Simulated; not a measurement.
# What HF and r²SCAN cost for InPHO2

InPHO2 (SMILES [H+].[O]1[P]2[O][In-2]12) has 5 atoms, and is taken here with a charge of −1 and with spin multiplicity 1. A run at the r²SCAN-D4/def2-SVPD level (110 basis functions) took 2.4 s, on 2 threads of an Intel Xeon Platinum 8259CL (Cascade Lake). Every run below took under ten seconds.

Neighbour distances: In–P 2.68 Å, In–O 2.45 Å, P–O 1.53 Å. No bond of normal length joins InPO2 and H, which come within 2.29 Å. Single points, computed with an electronic-structure code. Each run used 2 threads of an Intel Xeon Platinum 8259CL (Cascade Lake).

| Method | Basis | Energy (hartree) | HOMO–LUMO gap (eV) | Wall time | Notes |
| --- | --- | --- | --- | --- | --- |
| r²SCAN-D4 | def2-SVPD (110 functions) | −682.39829 | 3.57 | 2.4 s | no search from other starts; core potential |
| HF | STO-3G (47 functions) | −6167.76321 | – | 0.56 s |  |

No ratio is drawn from the two times, since the runs differ in settings.

The r²SCAN-D4/def2-SVPD run was launched with `dft run input.yaml --threads 2 --pin off --max-ram 4350MiB --events-out events.jsonl --progress --plain --runs-dir runs`.

Each time is the wall time of a single run on a shared host, where other jobs can slow it. The program was a development build of December 2026, and later builds may differ in speed. Unless noted, its times include a search for a lower state from other starts. Results belong to these settings; their convergence is not shown here.
